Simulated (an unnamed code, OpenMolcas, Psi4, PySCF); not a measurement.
# The cost of calculations on AlSiH4Cl

AlSiH4Cl (SMILES [SiH3][AlH][Cl]) has 7 atoms, and is taken here as neutral and with spin multiplicity 1. A run at the CCSD(T)/aug-cc-pVDZ level (117 basis functions) finished in 21 s in the unnamed code, on 1 thread of an Intel Xeon 6975P-C (Granite Rapids).

Neighbour distances: Al–Cl 2.10 Å, Al–Si 2.45 Å, Si–H 1.49 Å, Al–H 1.58 Å. Single points, computed with the unnamed code. Settings: aug-cc-pVDZ (117 functions). Each run used 1 thread of an Intel Xeon 6975P-C (Granite Rapids).

| Method | Energy (hartree) | Correlation energy (hartree) | HOMO–LUMO gap (eV) | Wall time | Notes |
| --- | --- | --- | --- | --- | --- |
| PBE | −994.09061 | – | 3.90 | 6.6 s |  |
| SVWN5 | −990.83987 | – | 3.77 | 5.4 s |  |
| r²SCAN | −994.49192 | – | 4.40 | 14 s |  |
| HF | −992.74632 | – | 10.82 | 4.2 s |  |
| B3LYP | −994.64040 | – | 5.39 | 8.4 s |  |
| PBE0 | −994.18964 | – | 5.75 | 7.5 s |  |
| ωB97M-V | −994.50656 | – | 9.33 | 59 s |  |
| B2PLYP | −994.18585 | – | – | 12 s | 15 frozen orbitals |
| MP2 | −993.06455 | −0.31823 | – | 5.7 s | 15 frozen orbitals |
| RPA@PBE | −993.31112 | −0.59475 | – | 11 s | 15 frozen orbitals |
| CCSD(T) | −993.12495 | −0.37863 | – | 21 s | 15 frozen orbitals |

At the same numerical settings on the same kind of machine, B2PLYP took about 1.8 times as long as PBE, MP2 about 0.86 times and RPA@PBE about 1.6 times. A ratio under one can come from fewer iterations or a quieter host. No ratio to PBE is drawn for CCSD(T), since the runs differ in settings. MP2 gives 84 % of the correlation energy of CCSD(T).

The geometry is the same as above. Single points, run with Psi4 1.11.

| Method | Basis | Energy (hartree) | Correlation energy (hartree) | HOMO–LUMO gap (eV) | Dipole (D) | Hardware | Notes |
| --- | --- | --- | --- | --- | --- | --- | --- |
| PBE | aug-cc-pVDZ (117 functions) | −994.09061 | – | 3.90 | 1.29 | 1 thread, Intel Xeon Platinum 8488C (Sapphire Rapids) | also forces |
| r²SCAN-D4 | def2-SVP (74 functions) | −994.18092 | – | 4.46 | 1.10 | 1 thread, Intel Xeon Platinum 8259CL (Cascade Lake) | density fitting |
| B3LYP-D3(BJ) | def2-SVP (74 functions) | −994.33269 | – | 5.45 | 1.06 | 1 thread, Intel Xeon Platinum 8488C (Sapphire Rapids) | density fitting |
| DSD-PBEP86 | aug-cc-pVDZ (117 functions) | −993.67102 | – | – | – | 1 thread, Intel Xeon 6975P-C (Granite Rapids) | 15 frozen orbitals |
| MP3 | aug-cc-pVDZ (117 functions) | −993.10909 | −0.36278 | – | – | 1 thread, Intel Xeon 6975P-C (Granite Rapids) | 15 frozen orbitals |
| CCSD(T) | aug-cc-pVDZ (117 functions) | −993.12495 | −0.37863 | – | – | 1 thread, Intel Xeon Platinum 8581C (Emerald Rapids) | 15 frozen orbitals |

The geometry is the same as above. Single points, computed with OpenMolcas 26.06. Settings: aug-cc-pVDZ (117 functions). Hardware for each run: 1 thread of an Intel Xeon Platinum 8259CL (Cascade Lake).

| Method | Energy (hartree) | Correlation energy (hartree) | HOMO–LUMO gap (eV) | Dipole (D) | Notes |
| --- | --- | --- | --- | --- | --- |
| PBE | −994.09061 | – | 3.90 | 1.29 | also forces |
| r²SCAN | −994.49191 | – | 4.40 | 1.32 | also forces |
| HF | −992.74632 | – | 10.82 | 1.55 | also forces |
| PBE0 | −994.18964 | – | 5.75 | 1.40 | also forces |
| B2PLYP | −994.18585 | – | – | – | 15 frozen orbitals |
| MP2 | −993.06455 | −0.31823 | – | – | 15 frozen orbitals |
| CCSD(T) | −993.12495 | −0.37863 | – | – | 15 frozen orbitals; Cholesky decomposition |

The geometry is the same as above. Single points, computed with PySCF 2.14.0.

| Method | Basis | Energy (hartree) | Correlation energy (hartree) | HOMO–LUMO gap (eV) | Dipole (D) | Hardware | Notes |
| --- | --- | --- | --- | --- | --- | --- | --- |
| r²SCAN | 6-311+G** (114 functions) | −994.51019 | – | 4.43 | 1.50 | 1 thread, Intel Xeon at 2.5 GHz (Skylake/Cascade Lake) | also forces |
| HF | def2-SVP (74 functions) | −992.42642 | – | 11.28 | 1.36 | 1 thread, Intel Xeon at 2.5 GHz (Skylake/Cascade Lake) | also forces |
| PBE0 | def2-SVP (74 functions) | −993.87150 | – | 5.83 | 1.15 | 1 thread, Intel Xeon at 2.5 GHz (Skylake/Cascade Lake) | also forces |
| B2PLYP | aug-cc-pVDZ (117 functions) | −994.18585 | – | – | – | 1 thread, Arm Neoverse V2 | 15 frozen orbitals |
| CCSD(T) | 6-31G** (74 functions) | −993.02417 | −0.33220 | – | – | 1 thread, Intel Xeon 6975P-C (Granite Rapids) | 15 frozen orbitals |

No ratio to r²SCAN/6-311+G** is drawn for PBE0/def2-SVP, B2PLYP/aug-cc-pVDZ or CCSD(T)/6-31G**, since the runs differ in hardware or settings.

The CCSD(T)/aug-cc-pVDZ (unnamed code) run was launched with `dft run input.yaml --threads 1 --pin off --max-ram 3480MiB --events-out events.jsonl --progress --plain --runs-dir runs`.

Times are wall-clock times, each measured once on a shared host, where other jobs can slow it. The times of the unnamed code are those of a development build of December 2026. Unless noted, its times include a search for a lower state from other starts. The results hold for the settings shown, and need not be converged.
